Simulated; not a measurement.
# What PBE and r²SCAN cost for Bi2AsTe3

The system is a crystal of composition Bi2AsTe3. A relaxation of cell and atoms at the r²SCAN level (6 atoms, 8×8×8 k mesh) finished in 2.6 min, on 1 thread of an AMD EPYC 9R45 (Zen 5).

Starting cell: 6 atoms, space group Immm, edges of 4.440, 6.279 and 7.690 Å, angles of 114.1°, 106.8° and 90°, 30.94 Å³ per atom. Relaxation of cell and atoms, run with an electronic-structure code. Settings: plane waves to 500 eV with PAW; an 8×8×8 k mesh; no spin polarisation. r²SCAN took 2.6 min on 1 thread of an AMD EPYC 9R45 (Zen 5). Result: relaxed volume 31.06 Å³/atom, no gap.

Starting cell: 6 atoms, space group Immm, edges of 4.465, 6.314 and 7.733 Å, angles of 114.1°, 106.8° and 90°, 31.47 Å³ per atom. Relaxation of cell and atoms, run with an electronic-structure code. Settings: plane waves to 420 eV with PAW; an 8×8×8 k mesh; no spin polarisation. PBE took 5.3 min on 1 thread of an Arm Neoverse V1. Result: relaxed volume 31.54 Å³/atom, no gap.

The r²SCAN run was launched with `dft run input.yaml --threads 1 --pin off --max-ram 2560MiB --backend cpu --events-out ev --progress --plain --runs-dir out`.

Each time is the wall time of a single run on a shared host, where other jobs can slow it. The program was a development build of December 2026, and later builds may differ in speed. The results hold for the settings shown, and need not be converged.
